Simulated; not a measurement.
Timings for B4SiN3H9: r²SCAN, CCSD(T) and more

B4SiN3H9 (SMILES BN1BNB([SiH3])NB1) has 17 atoms, and is taken here as neutral and with spin multiplicity 1. A run at the CCSD(T)/def2-SVP level (161 basis functions) finished in 83 s, on 2 threads of an Arm Neoverse V2. Every run below took under five minutes.

Neighbour distances include: B–Si 2.03 Å, B–N 1.42 to 1.45 Å, Si–H 1.50 Å, N–H 1.01 Å. Single points, computed with an electronic-structure code. Each one ran with 2 threads of an Arm Neoverse V2.

Method   Basis                       Energy (hartree)  Correlation energy (hartree)  Wall time  Notes
MP2      def2-TZVPP (385 functions)  −557.75692        −1.12021                      21 s       12 frozen orbitals
CCSD(T)  def2-SVP (161 functions)    −557.26515        −1.02326                      83 s       12 frozen orbitals

No ratio is drawn from the two times, since the runs differ in settings.

Another geometry was used too. Neighbour distances include: B–Si 1.96 Å, B–N 1.41 to 1.44 Å, Si–H 1.47 Å, N–H 1.01 Å. Single point, run with an electronic-structure code. Settings: def2-SVP (161 functions); no search from other starts. r²SCAN-D4 took 4.2 s on 2 threads of an Arm Neoverse V2. Result: energy −558.32907 hartree, HOMO–LUMO gap 5.65 eV.

The CCSD(T)/def2-SVP run was launched with:
    dft run input.yaml --threads 2 --pin off --max-ram 5220MiB --events-out events.jsonl --progress --plain --runs-dir runs

Times are wall-clock times, each measured once on a shared host, where other jobs can slow it. The times of the program are those of a development build of December 2026. Unless noted, its times include a search for a lower state from other starts. Results belong to these settings; their convergence is not shown here.
